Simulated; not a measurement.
# Timings for SiH3TeO: PBE, CCSD(T) and more

SiH3TeO has 6 atoms, and is taken here with a charge of −1 and with spin multiplicity 1. A run at the CCSD(T)/def2-TZVPPD level (198 basis functions) took 2.4 min, on 2 threads of an Arm Neoverse V1. Every run below took under five minutes.

Neighbour distances include: Si–Te 2.68 Å, Si–O 1.72 Å, Te–H 1.67 Å, Si–H 1.56 Å. Single points, computed with an electronic-structure code. Settings: def2-TZVPPD (198 functions); core potential. Each run used 2 threads of an Arm Neoverse V1.

| Method | Energy (hartree) | Correlation energy (hartree) | HOMO–LUMO gap (eV) | Wall time | Notes |
| --- | --- | --- | --- | --- | --- |
| PBE-D4 | −634.44678 | – | – | 3.0 s |  |
| r²SCAN-D4 | −634.71710 | – | – | 6.5 s |  |
| B3LYP-D4 | −634.80191 | – | – | 4.7 s |  |
| PBE0-D4 | −634.48821 | – | 3.89 | 4.1 s |  |
| ωB97M-V | −634.60119 | – | – | 16 s |  |
| CCSD(T) | −633.52354 | −0.87331 | – | 2.4 min | 10 frozen orbitals |

At the same numerical settings on the same kind of machine, r²SCAN-D4 took about 2.2 times as long as PBE-D4, ωB97M-V about 5.2 times and CCSD(T) about 47 times.

The CCSD(T) run was launched with `dft run in.yaml --threads 2 --pin off --events-out ev --progress --plain --max-ram 4352MiB`.

Each time is the wall time of a single run on a host shared with other jobs, which makes it rough. The program was a development build of December 2026, and later builds may differ in speed. Unless noted, its times include a search for a lower state from other starts. The results hold for the settings shown, and need not be converged.
